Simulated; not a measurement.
What r²SCAN and CCSD(T) cost for CH6GeN2Si

CH6GeN2Si (SMILES N#C[SiH](N)[GeH3]) has 11 atoms, and is taken here as neutral and with spin multiplicity 1. A run at the CCSD(T)/def2-SVP level (122 basis functions) needed 15 s, on 2 threads of an Intel Xeon Platinum 8488C (Sapphire Rapids). Every run below took under a minute.

Neighbour distances include: Ge–Si 2.40 Å, Si–N 1.73 Å, Si–C 1.88 Å, C–N 1.16 Å. Single points, run with an electronic-structure code. Hardware for each run: 2 threads of an Intel Xeon Platinum 8488C (Sapphire Rapids).

Method   Basis                       Energy (hartree)  Correlation energy (hartree)  HOMO–LUMO gap (eV)  Dipole (D)  Wall time  Notes
PBE0     def2-SVPD (170 functions)   −2516.71783       –                             7.27                3.70        6.0 s      also forces
MP2      def2-TZVPP (267 functions)  −2515.59854       −0.93261                      –                   –           11 s       17 frozen orbitals
CCSD(T)  def2-SVP (122 functions)    −2514.96032       −0.84330                      –                   –           15 s       17 frozen orbitals

No ratio to PBE0/def2-SVPD is drawn for MP2/def2-TZVPP or CCSD(T)/def2-SVP, since the runs differ in settings.

Another geometry was used too. Neighbour distances include: Ge–Si 2.33 Å, Si–N 1.72 Å, Si–C 1.88 Å, C–N 1.15 Å. Single point, run with an electronic-structure code. Settings: def2-SVP (122 functions); no search from other starts. r²SCAN-D4 took 1.8 s on 2 threads of an Intel Xeon Platinum 8488C (Sapphire Rapids). Result: energy −2517.14177 hartree, HOMO–LUMO gap 5.52 eV.

The CCSD(T)/def2-SVP run was launched with:
    dft run input.yaml --threads 2 --pin off --max-ram 5220MiB --events-out events.jsonl --progress --plain --runs-dir runs

Times are wall-clock times, each measured once on a shared host, where other jobs can slow it. The program was a development build of December 2026, and later builds may differ in speed. Unless noted, its times include a search for a lower state from other starts. Results belong to these settings; their convergence is not shown here.
